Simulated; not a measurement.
CrIr3: results and run times by method

The system is a crystal of composition CrIr3. A run at the r²SCAN level (4 atoms, 6×6×6 k mesh) took 50 s, on 1 thread of an Arm Neoverse V2. Every run below took under a minute.

Cell: 4 atoms, space group R-3m, edges of 8.944 Å, angles of 17.4°, 13.96 Å³ per atom. Single points with forces, stress and populations, computed with an electronic-structure code. Settings: a 6×6×6 k mesh; spin-polarised.

Method  Basis        Gap (eV)  Pressure (GPa)  Largest force (eV/Å)  Net moment (μB)  Wall time  Hardware
PBE     PAW, 420 eV  none      −1.3            0.016                 0.00             6.2 s      4 threads, Intel Xeon Platinum 8488C (Sapphire Rapids)
r²SCAN  PAW, 500 eV  none      0.3             0.354                 2.57             50 s       1 thread, Arm Neoverse V2

No cost ratio is given, since the runs differ in hardware and settings.

The r²SCAN run was launched with:
    dft run input.yaml --threads 1 --pin off --max-ram 3072MiB --backend cpu --events-out ev --progress --plain --runs-dir out

Times are wall-clock times, each measured once on a shared host, where other jobs can slow it. The times of the program are those of a development build of December 2026. Some runs may not have reached the lowest state. The results hold for the settings shown, and need not be converged.
